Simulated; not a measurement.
# The cost of calculations on CAlN

CAlN has 3 atoms, and is taken here as neutral and with spin multiplicity 3, which need not be its ground state. A run at the CCSD(T)/def2-QZVPP level (184 basis functions) took 36 s, on 4 threads of an Arm Neoverse V1. Every run below took under five minutes.

Neighbour distances: Al–C 2.03 Å, C–N 1.16 Å. Single points, computed with an electronic-structure code. Settings: unrestricted.

| Method | Basis | Energy (hartree) | Correlation energy (hartree) | Wall time | Hardware | Notes |
| --- | --- | --- | --- | --- | --- | --- |
| PBE | cc-pVDZ (46 functions) | −334.92773 | – | 19 s | 1 thread, Intel Xeon at 2.5 GHz |  |
| revPBE | cc-pVDZ (46 functions) | −335.10313 | – | 15 s | 1 thread, Intel Xeon at 2.5 GHz |  |
| r²SCAN | cc-pVDZ (46 functions) | −335.09652 | – | 12 s | 1 thread, Intel Xeon at 2.5 GHz |  |
| HF | cc-pVDZ (46 functions) | −334.16824 | – | 8.0 s | 1 thread, Intel Xeon at 2.5 GHz |  |
| HSE06 | cc-pVDZ (46 functions) | −334.93836 | – | 12 s | 1 thread, Intel Xeon at 2.5 GHz |  |
| PBE0 | cc-pVDZ (46 functions) | −334.94871 | – | 9.1 s | 1 thread, Intel Xeon at 2.5 GHz |  |
| ωB97M-V | cc-pVDZ (46 functions) | −335.12716 | – | 18 s | 1 thread, Intel Xeon at 2.5 GHz |  |
| B2PLYP | cc-pVDZ (46 functions) | −334.96965 | – | 12 s | 1 thread, Intel Xeon at 2.5 GHz | 7 frozen orbitals |
| RPA@PBE | cc-pVDZ (46 functions) | −334.61929 | −0.48363 | 27 s | 1 thread, Intel Xeon at 2.5 GHz | 7 frozen orbitals |
| CCSD(T) | cc-pVDZ (46 functions) | −334.48961 | −0.32137 | 31 s | 1 thread, Intel Xeon at 2.5 GHz | 7 frozen orbitals |
| CCSD(T) | def2-TZVPP (104 functions) | −334.58643 | −0.38552 | 27 s | 1 × NVIDIA H100 + 2 threads, AMD EPYC 7R13 (Zen 3) | 7 frozen orbitals |
| CCSD(T) | def2-QZVPP (184 functions) | −334.61895 | −0.40742 | 36 s | 4 threads, Arm Neoverse V1 | 7 frozen orbitals |
| CCSDT(Q) | cc-pVDZ (46 functions) | −334.49194 | −0.32370 | 2.0 min | 1 thread, Intel Xeon at 2.5 GHz | 7 frozen orbitals |

No ratio to PBE/cc-pVDZ is drawn for the higher levels, because of different hardware or settings or searches for a lower state. CCSDT(Q)/cc-pVDZ lies 2.33 millihartree below CCSD(T)/cc-pVDZ. A busy host probably lengthened several of these runs.

The CCSD(T)/def2-QZVPP run was launched with `dft run in.yaml --threads 4 --pin off --events-out ev --progress --plain --max-ram 9574MiB`.

Times are wall-clock times, each measured once on a shared host, where other jobs can slow it. Other jobs may have used the GPU too. The program was a development build of December 2026, and later builds may differ in speed. Unless noted, its times include a search for a lower state from other starts. The results hold for the settings shown, and need not be converged.
